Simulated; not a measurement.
What PBE and RPA@PBE cost for Bi2Te3

Bi2Te3 has 5 atoms, and is taken here with a charge of −1 and with spin multiplicity 2. A run at the RPA@PBE/def2-TZVPD level (289 basis functions) took 43 s, on 4 threads of an Arm Neoverse V2, building on an earlier run. Every run below took under a minute.

Neighbour distances: Bi–Te 2.72 to 3.03 Å. Single points, computed with an electronic-structure code. Settings: def2-TZVPD (289 functions); unrestricted; no search from other starts; core potential; started from an earlier run. Each one ran with 4 threads of an Arm Neoverse V2.

Method     Energy (hartree)  Correlation energy (hartree)  Wall time  Notes
BLYP-D4    −1233.45015       –                             14 s
PBE-D4     −1233.69349       –                             13 s       also forces
r²SCAN-D4  −1234.15262       –                             26 s
PBE0-D4    −1233.68034       –                             25 s
MP2        −1230.62170       −2.25196                      40 s       20 frozen orbitals
RPA@PBE    −1231.07913       −2.79557                      43 s       20 frozen orbitals

No ratio to PBE-D4 is drawn for the higher levels, since the runs differ in settings.

The RPA@PBE run was launched with:
    dft run in.yaml --threads 4 --pin off --events-out ev --progress --plain --max-ram 4787MiB

Times are wall-clock times, each measured once on a host shared with other jobs, which makes it rough. The program was a development build of December 2026, and later builds may differ in speed. The results hold for the settings shown, and need not be converged.
